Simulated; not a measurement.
# How long does r²SCAN take for C3H3Si?

C3H3Si (SMILES C=C=C=[SiH]) has 7 atoms, and is taken here as neutral and with spin multiplicity 2. A run at the r²SCAN-D4/def2-SVP level (75 basis functions) took 4.2 s, on 2 threads of an Intel Xeon at 2.5 GHz (Skylake/Cascade Lake). Every run below took under ten seconds.

Neighbour distances: Si–C 1.79 Å, C–C 1.25 to 1.33 Å, Si–H 1.48 Å, C–H 1.08 Å. Single points, run with an electronic-structure code. Settings: unrestricted. Each one ran with 2 threads of an Intel Xeon at 2.5 GHz (Skylake/Cascade Lake).

| Method | Basis | Energy (hartree) | Wall time | Notes |
| --- | --- | --- | --- | --- |
| r²SCAN-D4 | def2-SVP (75 functions) | −405.18171 | 4.2 s | no search from other starts |
| HF | STO-3G (27 functions) | −399.38799 | 0.80 s |  |

No ratio is drawn from the two times, since the runs differ in settings. ⟨S²⟩ of the unrestricted determinant reaches 1.45, against 0.75 for a pure spin state.

The r²SCAN-D4/def2-SVP run was launched with `dft run input.yaml --threads 2 --pin off --max-ram 4350MiB --events-out events.jsonl --progress --plain --runs-dir runs`.

Each time is the wall time of a single run on a host shared with other jobs, which makes it rough. The program was a development build of December 2026, and later builds may differ in speed. Unless noted, its times include a search for a lower state from other starts. The results hold for the settings shown, and need not be converged.
